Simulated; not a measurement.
# How long does r²SCAN take for Ga3Sb?

The system is a crystal of composition Ga3Sb. A relaxation of cell and atoms at the r²SCAN level (4 atoms, 12×12×12 k mesh) needed 57 s, on 1 thread of an Intel Xeon 6975P-C (Granite Rapids). Every run below took under five minutes.

Starting cell: 4 atoms, space group Fm-3m, edges of 5.121 Å, angles of 60°, 23.74 Å³ per atom. Relaxations of cell and atoms, run with an electronic-structure code. Settings: a 12×12×12 k mesh; no spin polarisation.

| Method | Basis | Relaxed volume (Å³/atom) | Gap (eV) | Wall time | Hardware |
| --- | --- | --- | --- | --- | --- |
| PBE | PAW, 420 eV | 21.92 | none | 75 s | 1 thread, Intel Xeon Platinum 8259CL (Cascade Lake) |
| r²SCAN | PAW, 500 eV | 21.07 | none | 57 s | 1 thread, Intel Xeon 6975P-C (Granite Rapids) |

No cost ratio is given, since the runs differ in hardware and settings.

The r²SCAN run was launched with `dft run input.yaml --threads 1 --pin off --max-ram 3072MiB --backend cpu --events-out ev --progress --plain --runs-dir out`.

Times are wall-clock times, each measured once on a host shared with other jobs, which makes it rough. The times of the program are those of a development build of December 2026. Results belong to these settings; their convergence is not shown here.
